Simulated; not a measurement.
# How long does PBE0 take for C2H4NaO?

C2H4NaO (SMILES C[CH+][O][Na]) has 8 atoms, and is taken here with a charge of +1 and with spin multiplicity 3, which need not be its ground state. A run at the PBE0/def2-TZVPD level (185 basis functions) took 12 s, on 1 thread of an AMD EPYC (Zen 3). Every run below took under a minute.

Neighbour distances: Na–O 2.13 Å, C–O 1.23 Å, C–C 1.49 Å, C–H 1.09 to 1.10 Å. Single point, run with an electronic-structure code. Settings: def2-TZVPD (185 functions); unrestricted. PBE0 took 12 s on 1 thread of an AMD EPYC (Zen 3). Result: energy −315.59980 hartree.

Another geometry was used too. Neighbour distances: Na–O 1.96 Å, C–O 1.22 Å, C–C 1.47 Å, C–H 1.09 to 1.10 Å. Single point, computed with an electronic-structure code. Settings: def2-SVP (77 functions); unrestricted; no search from other starts. r²SCAN-D4 took 8.7 s on 1 thread of an AMD EPYC (Zen 3). Result: energy −315.52508 hartree.

The PBE0/def2-TZVPD run was launched with `dft run input.yaml --threads 1 --pin off --max-ram 2610MiB --events-out events.jsonl --progress --plain --runs-dir runs`.

Times are wall-clock times, each measured once on a shared host, where other jobs can slow it. The program was a development build of December 2026, and later builds may differ in speed. Unless noted, its times include a search for a lower state from other starts. The results hold for the settings shown, and need not be converged.
